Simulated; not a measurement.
# What PBE and CCSD(T) cost for BH3OF3

BH3OF3 (SMILES FB(F)F.[OH3+]) has 8 atoms, and is taken here with a charge of +1 and with spin multiplicity 1. A run at the CCSD(T)/def2-TZVPPD level (248 basis functions) finished in 2.1 min, on 4 threads of an Arm Neoverse V2. Every run below took under five minutes.

Neighbour distances: B–F 1.29 to 1.37 Å, O–H 0.97 to 1.02 Å. No bond of normal length joins H3O and BF3, which come within 1.49 Å. Single points, computed with an electronic-structure code. Hardware for each run: 4 threads of an Arm Neoverse V2.

| Method | Basis | Energy (hartree) | Correlation energy (hartree) | HOMO–LUMO gap (eV) | Wall time | Notes |
| --- | --- | --- | --- | --- | --- | --- |
| PBE-D4 | def2-TZVPPD (248 functions) | −401.06509 | – | – | 1.3 s |  |
| revPBE-D4 | def2-TZVPPD (248 functions) | −401.33729 | – | – | 1.3 s |  |
| B97M-V | def2-TZVPPD (248 functions) | −401.34743 | – | – | 4.7 s |  |
| r²SCAN-D4 | def2-TZVPPD (248 functions) | −401.29484 | – | – | 2.4 s |  |
| HF | STO-3G (28 functions) | −394.03618 | – | – | 0.10 s |  |
| B3LYP-D4 | def2-TZVPPD (248 functions) | −401.48036 | – | – | 1.8 s |  |
| HSE06-D4 | def2-TZVPPD (248 functions) | −401.05414 | – | – | 1.8 s |  |
| PBE0-D4 | def2-TZVPPD (248 functions) | −401.07097 | – | 10.77 | 1.6 s |  |
| B2PLYP | def2-TZVPPD (248 functions) | −401.24574 | – | – | 3.4 s | 5 frozen orbitals |
| MP2 | def2-QZVPPD (426 functions) | −400.91339 | −1.19448 | – | 10 s | 5 frozen orbitals |
| CCSD(T) | def2-TZVPPD (248 functions) | −400.84253 | −1.14131 | – | 2.1 min | 5 frozen orbitals |

With matching settings and hardware, PBE0-D4/def2-TZVPPD took about 1.3 times as long as PBE-D4/def2-TZVPPD, B2PLYP/def2-TZVPPD about 2.6 times and CCSD(T)/def2-TZVPPD about 96 times. No ratio to PBE-D4/def2-TZVPPD is drawn for MP2/def2-QZVPPD, since the runs differ in settings.

The CCSD(T)/def2-TZVPPD run was launched with `dft run in.yaml --threads 4 --pin off --events-out ev --progress --plain --max-ram 9574MiB`.

Times are wall-clock times, each measured once on a shared host, where other jobs can slow it. The times of the program are those of a development build of December 2026. Unless noted, its times include a search for a lower state from other starts. Results belong to these settings; their convergence is not shown here.
